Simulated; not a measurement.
# What PBEsol and HSE06 cost for Hf32SeO63

The system is a supercell of composition Hf32SeO63 with a charge of +1 per cell. A run at the HSE06 level (96 atoms, 1×1×1 shifted k mesh) finished in 1.8 min, on one NVIDIA GB200 GPU and 8 threads of an Arm Neoverse V2. Every run below took under five minutes.

Cell: 96 atoms, edges of 10.457, 10.035 and 10.083 Å, angles of 90°, 11.02 Å³ per atom. Single point with forces, populations and analysis of states, computed with an electronic-structure code. Settings: plane waves to 420 eV with PAW; a 1×1×1 shifted k mesh; spin-polarised; symmetry off. HSE06 took 1.8 min on one NVIDIA GB200 GPU and 8 threads of an Arm Neoverse V2. Result: gap 1.91 eV, largest force 0.222 eV/Å, net moment 1.00 μB.

Starting cell: 96 atoms, edges of 10.457, 10.035 and 10.083 Å, angles of 90°, 11.02 Å³ per atom. Its atoms' positions may differ from those above. Relaxation of the atoms, computed with an electronic-structure code. Further output: populations. Settings: plane waves to 420 eV with PAW; a 1×1×1 shifted k mesh; spin-polarised; symmetry off. PBEsol took 16 s on one NVIDIA GB200 GPU and 8 threads of an Arm Neoverse V2. Result: gap 0.58 eV, net moment 1.00 μB.

The HSE06 run was launched with `dft run in.yaml --threads 8 --pin off --max-ram 118750MiB --runs-dir r --events-out ev --progress --plain --backend cuda --devices 0, --max-vram 170GiB`.

Each time is the wall time of a single run on a shared host, where other jobs can slow it. Other jobs may have used the GPU too. The times of the program are those of a development build of December 2026. With spin, its times can include a search for a lower state. Gaps lie between the cell's highest filled and lowest empty level on the k mesh. The results hold for the settings shown, and need not be converged.
